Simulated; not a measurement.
# What HF and r²SCAN cost for GaGeO2F

GaGeO2F (SMILES [O]=[Ge-]1([F])[O][Ga+]1) has 5 atoms, and is taken here as neutral and with spin multiplicity 1. A run at the r²SCAN-D4/def2-SVP level (106 basis functions) took 7.8 s, on 1 thread of an AMD EPYC (Zen 3). Every run below took under ten seconds.

Neighbour distances: Ga–Ge 2.80 Å, Ge–F 1.73 Å, Ge–O 1.62 to 1.63 Å, Ga–O 2.28 Å. Single points, run with an electronic-structure code. Each one ran with 1 thread of an AMD EPYC (Zen 3).

| Method | Basis | Energy (hartree) | HOMO–LUMO gap (eV) | Wall time | Notes |
| --- | --- | --- | --- | --- | --- |
| r²SCAN-D4 | def2-SVP (106 functions) | −4251.37906 | 4.59 | 7.8 s | no search from other starts |
| HF | STO-3G (51 functions) | −4198.25423 | – | 9.3 s |  |

No ratio is drawn from the two times, since the runs differ in settings.

The r²SCAN-D4/def2-SVP run was launched with `dft run input.yaml --threads 1 --pin off --max-ram 2610MiB --events-out events.jsonl --progress --plain --runs-dir runs`.

Each time is the wall time of a single run on a shared host, where other jobs can slow it. The program was a development build of December 2026, and later builds may differ in speed. Unless noted, its times include a search for a lower state from other starts. Results belong to these settings; their convergence is not shown here.
